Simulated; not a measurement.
What PBE and HSE06 cost for NbAl31P32

The system is a supercell of composition NbAl31P32 with a charge of +2 per cell. A run at the HSE06 level (64 atoms, 1×1×1 shifted k mesh) needed 2.9 min, on 7 threads of an Arm Neoverse V2. Every run below took under five minutes.

Cell: 64 atoms, edges of 10.940 Å, angles of 90°, 20.46 Å³ per atom. Single points with forces, populations and analysis of states, run with an electronic-structure code. Settings: plane waves to 420 eV with PAW; a 1×1×1 shifted k mesh; no spin polarisation; symmetry off.

Method  Gap (eV)  Largest force (eV/Å)  Wall time  Hardware
LDA     0.94      0.087                 22 s       1 × NVIDIA H100 + 2 threads, AMD EPYC 7R13 (Zen 3)
PBE     0.99      0.149                 26 s       1 × NVIDIA H100 + 2 threads, AMD EPYC 7R13 (Zen 3)
HSE06   1.67      0.089                 2.9 min    7 threads, Arm Neoverse V2
PBE0    2.37      0.088                 77 s       1 × NVIDIA H100 + 2 threads, AMD EPYC 7R13 (Zen 3)

No ratio to PBE is drawn for HSE06 or PBE0, because of different hardware or a GPU on a shared host. From PBE to HSE06 the gap goes from 0.99 to 1.67 eV.

The HSE06 run was launched with:
    dft run in.yaml --threads 7 --pin off --max-ram 13300MiB --runs-dir r --events-out ev --progress --plain

Each time is the wall time of a single run on a shared host, where other jobs can slow it. Other jobs may have used the GPU too. The times of the program are those of a development build of December 2026. Gaps lie between the cell's highest filled and lowest empty level on the k mesh. Results belong to these settings; their convergence is not shown here.
